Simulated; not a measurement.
# YNH2F2 at 8 levels of theory: results, times and hardware

YNH2F2 has 6 atoms, and is taken here with a charge of +1 and with spin multiplicity 2. A run at the CCSD(T)/def2-TZVPP level (177 basis functions) took 3.3 min, on 4 threads of an Arm Neoverse V1. Every run below took under five minutes.

Neighbour distances: Y–F 2.01 Å, Y–N 2.13 Å, N–H 1.01 Å. Single points, computed with an electronic-structure code. Settings: unrestricted; core potential. Each run used 4 threads of an Arm Neoverse V1.

| Method | Basis | Energy (hartree) | Correlation energy (hartree) | Wall time | Notes |
| --- | --- | --- | --- | --- | --- |
| PBE-D4 | def2-TZVPP (177 functions) | −293.70091 | – | 5.5 s |  |
| r²SCAN-D4 | def2-TZVPP (177 functions) | −293.85759 | – | 7.5 s |  |
| B3LYP-D4 | def2-TZVPP (177 functions) | −293.96866 | – | 2.9 s |  |
| PBE0-D4 | def2-TZVPP (177 functions) | −293.68395 | – | 2.5 s |  |
| ωB97M-V | def2-TZVPP (177 functions) | −293.80252 | – | 9.5 s |  |
| B2PLYP | def2-TZVPP (177 functions) | −293.72458 | – | 5.5 s | 3 frozen orbitals |
| MP2 | def2-QZVPP (312 functions) | −293.46955 | −1.03567 | 8.5 s | 3 frozen orbitals |
| CCSD(T) | def2-TZVPP (177 functions) | −293.38245 | −0.96656 | 3.3 min | 3 frozen orbitals |

No ratio to PBE-D4/def2-TZVPP is drawn for the higher levels, because of different settings or searches for a lower state.

The CCSD(T)/def2-TZVPP run was launched with `dft run in.yaml --threads 4 --pin off --events-out ev --progress --plain --max-ram 10444MiB`.

Each time is the wall time of a single run on a shared host, where other jobs can slow it. The times of the program are those of a development build of December 2026. Unless noted, its times include a search for a lower state from other starts. Results belong to these settings; their convergence is not shown here.
